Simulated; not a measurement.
# C2H8AlGaO3 at 10 levels of theory: results, times and hardware

C2H8AlGaO3 has 15 atoms, and is taken here as neutral and with spin multiplicity 1. A run at the CCSD(T)/def2-TZVPP level took 8.2 s, on one NVIDIA H100 GPU and 4 threads of an AMD EPYC 7R13 (Zen 3).

Neighbour distances include: Ga–O 1.80 Å, Ga–C 1.96 Å, Al–O 1.69 to 1.70 Å, O–H 0.96 Å. Single points, computed with an electronic-structure code. Settings: def2-TZVPP. Each one ran with one NVIDIA H100 GPU and 4 threads of an AMD EPYC 7R13 (Zen 3).

| Method | Energy (hartree) | Dipole (D) | Wall time | Notes |
| --- | --- | --- | --- | --- |
| LDA | −2467.89843 | 0.98 | 1.7 s | also forces |
| PBE-D4 | −2473.57838 | 0.95 | 1.8 s | also forces |
| B97M-V | −2473.85618 | 0.96 | 2.6 s | also forces |
| r²SCAN-D4 | −2474.16454 | 0.98 | 1.9 s | also forces |
| B3LYP-D4 | −2474.45425 | 1.01 | 1.9 s | also forces |
| PBE0-D4 | −2473.65199 | 1.02 | 1.8 s | also forces |
| ωB97M-V | −2474.12432 | 1.00 | 2.7 s | also forces |
| PBE-QIDH | −2473.18647 | – | 2.3 s |  |
| MP2 | −2471.90525 | – | 1.6 s |  |
| CCSD(T) | −2471.98288 | – | 8.2 s |  |

No ratio to PBE-D4 is drawn for the higher levels, because of different settings or a GPU on a shared host.

Times are wall-clock times, each measured once on a host shared with other jobs, which makes it rough. Other jobs may have used the GPU too. The times of the program are those of a development build of December 2026. Unless noted, its times include a search for a lower state from other starts. The results hold for the settings shown, and need not be converged.
